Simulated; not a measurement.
# The cost of calculations on InSi2H3Cl

InSi2H3Cl has 7 atoms, and is taken here with a charge of +1 and with spin multiplicity 1. A run at the r²SCAN-D4/def2-SVP level (95 basis functions) finished in 2.3 s, on 1 thread of an Intel Xeon Platinum 8488C (Sapphire Rapids).

Neighbour distances: In–Cl 2.65 Å, Si–Cl 2.41 Å, Si–Si 2.32 Å, Si–H 1.47 to 1.51 Å. Single points, run with an electronic-structure code. Hardware for each run: 1 thread of an Intel Xeon Platinum 8488C (Sapphire Rapids).

| Method | Basis | Energy (hartree) | HOMO–LUMO gap (eV) | Wall time | Notes |
| --- | --- | --- | --- | --- | --- |
| r²SCAN-D4 | def2-SVP (95 functions) | −1230.52635 | 1.62 | 2.3 s | no search from other starts; core potential |
| HF | STO-3G (57 functions) | −6710.25440 | – | 0.81 s |  |

No ratio is drawn from the two times, since the runs differ in settings.

The r²SCAN-D4/def2-SVP run was launched with `dft run input.yaml --threads 1 --pin off --max-ram 2610MiB --events-out events.jsonl --progress --plain --runs-dir runs`.

Times are wall-clock times, each measured once on a shared host, where other jobs can slow it. The times of the program are those of a development build of December 2026. Unless noted, its times include a search for a lower state from other starts. The results hold for the settings shown, and need not be converged.
